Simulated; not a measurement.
# How long does CCSD(T) take for ZnGeH3F?

ZnGeH3F has 6 atoms, and is taken here as neutral and with spin multiplicity 1. A run at the CCSD(T)/def2-TZVP level (145 basis functions) finished in 99 s, on 1 thread of an Arm Neoverse V2. Every run below took under five minutes.

Neighbour distances include: Zn–Ge 2.56 Å, Ge–F 1.95 Å, Zn–F 2.09 Å, Ge–H 1.69 Å. Single points, run with an electronic-structure code. Hardware for each run: 1 thread of an Arm Neoverse V2.

| Method | Basis | Energy (hartree) | Correlation energy (hartree) | HOMO–LUMO gap (eV) | Dipole (D) | Wall time | Notes |
| --- | --- | --- | --- | --- | --- | --- | --- |
| PBE0 | def2-TZVPD (172 functions) | −3957.48830 | – | 6.10 | 1.64 | 10 s | also forces |
| CCSD(T) | def2-TZVP (145 functions) | −3955.53934 | −1.14446 | – | – | 99 s | 15 frozen orbitals |

No ratio is drawn from the two times, since the runs differ in settings.

The CCSD(T)/def2-TZVP run was launched with `dft run input.yaml --threads 1 --pin off --max-ram 2610MiB --events-out events.jsonl --progress --plain --runs-dir runs`.

Times are wall-clock times, each measured once on a host shared with other jobs, which makes it rough. The times of the program are those of a development build of December 2026. Unless noted, its times include a search for a lower state from other starts. The results hold for the settings shown, and need not be converged.
